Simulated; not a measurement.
How long does CCSD(T) take for CH4Cl2Ge?

CH4Cl2Ge (SMILES Cl[CH2][GeH2][Cl]) has 8 atoms, and is taken here as neutral and with spin multiplicity 1. A run at the CCSD(T)/def2-SVP level (102 basis functions) needed 4.5 s, on 2 threads of an Intel Xeon 6975P-C (Granite Rapids). Every run below took under ten seconds.

Neighbour distances include: Ge–Cl 2.18 Å, Ge–C 1.97 Å, C–Cl 1.80 Å, Ge–H 1.54 Å. Single points, run with an electronic-structure code. Hardware for each run: 2 threads of an Intel Xeon 6975P-C (Granite Rapids).

Method   Basis                       Energy (hartree)  Correlation energy (hartree)  HOMO–LUMO gap (eV)  Dipole (D)  Wall time  Notes
PBE0     def2-TZVPD (219 functions)  −3037.38400       –                             7.61                2.82        4.8 s      also forces
MP2      def2-TZVPP (219 functions)  −3035.45391       −0.80918                      –                   –           3.3 s      20 frozen orbitals
CCSD(T)  def2-SVP (102 functions)    −3034.71234       −0.69580                      –                   –           4.5 s      20 frozen orbitals

No ratio to PBE0/def2-TZVPD is drawn for MP2/def2-TZVPP or CCSD(T)/def2-SVP, since the runs differ in settings.

Another geometry was used too. Neighbour distances include: Ge–Cl 2.09 Å, Ge–C 1.99 Å, C–Cl 1.78 Å, Ge–H 1.51 Å. Single point, computed with an electronic-structure code. Settings: def2-SVP (102 functions); no search from other starts. r²SCAN-D4 took 0.88 s on 2 threads of an Intel Xeon 6975P-C (Granite Rapids). Result: energy −3037.27988 hartree, HOMO–LUMO gap 6.59 eV.

The CCSD(T)/def2-SVP run was launched with:
    dft run input.yaml --threads 2 --pin off --max-ram 4350MiB --events-out events.jsonl --progress --plain --runs-dir runs

Each time is the wall time of a single run on a shared host, where other jobs can slow it. The program was a development build of December 2026, and later builds may differ in speed. Unless noted, its times include a search for a lower state from other starts. The results hold for the settings shown, and need not be converged.
